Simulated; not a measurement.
# GaBSiH2 at 2 levels of theory: results, times and hardware

GaBSiH2 has 5 atoms, and is taken here as neutral and with spin multiplicity 1. A run at the r²SCAN-D4/def2-SVP level (74 basis functions) needed 2.8 s, on 1 thread of an Intel Xeon at 2.5 GHz (Skylake/Cascade Lake). Every run below took under ten seconds.

Neighbour distances: Ga–B 2.37 Å, B–Si 1.81 Å, Si–H 1.48 Å, B–H 1.18 Å. Single points, run with an electronic-structure code. Hardware for each run: 1 thread of an Intel Xeon at 2.5 GHz (Skylake/Cascade Lake).

| Method | Basis | Energy (hartree) | Wall time | Notes |
| --- | --- | --- | --- | --- |
| r²SCAN-D4 | def2-SVP (74 functions) | −2239.87180 | 2.8 s | no search from other starts |
| HF | STO-3G (34 functions) | −2211.78266 | 2.4 s |  |

No cost ratio is given, since the runs differ in settings.

The r²SCAN-D4/def2-SVP run was launched with `dft run input.yaml --threads 1 --pin off --max-ram 2610MiB --events-out events.jsonl --progress --plain --runs-dir runs`.

Times are wall-clock times, each measured once on a shared host, where other jobs can slow it. The program was a development build of December 2026, and later builds may differ in speed. Unless noted, its times include a search for a lower state from other starts. Results belong to these settings; their convergence is not shown here.
